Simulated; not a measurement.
# Timings for Ba3CaO: PBEsol and r²SCAN

The system is a crystal of composition Ba3CaO. A relaxation of cell and atoms at the r²SCAN level (5 atoms, 6×6×6 k mesh) took 2.5 min, on 1 thread of an AMD EPYC (Zen 3). Every run below took under five minutes.

Starting cell: 5 atoms, space group Pm-3m, edges of 5.623 Å, angles of 90°, 35.57 Å³ per atom. Relaxation of cell and atoms, computed with an electronic-structure code. Settings: plane waves to 500 eV with PAW; a 6×6×6 k mesh; no spin polarisation. r²SCAN took 2.5 min on 1 thread of an AMD EPYC (Zen 3). Result: relaxed volume 38.90 Å³/atom, no gap.

Starting cell: 5 atoms, space group Pm-3m, edges of 5.547 Å, angles of 90°, 34.14 Å³ per atom. Relaxation of cell and atoms, run with an electronic-structure code. Settings: plane waves to 420 eV with PAW; a 6×6×6 k mesh; no spin polarisation. PBEsol took 25 s on 1 thread of an Arm Neoverse V1. Result: relaxed volume 36.08 Å³/atom, no gap.

The r²SCAN run was launched with `dft run input.yaml --threads 1 --pin off --max-ram 2560MiB --backend cpu --events-out ev --progress --plain --runs-dir out`.

Times are wall-clock times, each measured once on a shared host, where other jobs can slow it. The times of the program are those of a development build of December 2026. The results hold for the settings shown, and need not be converged.
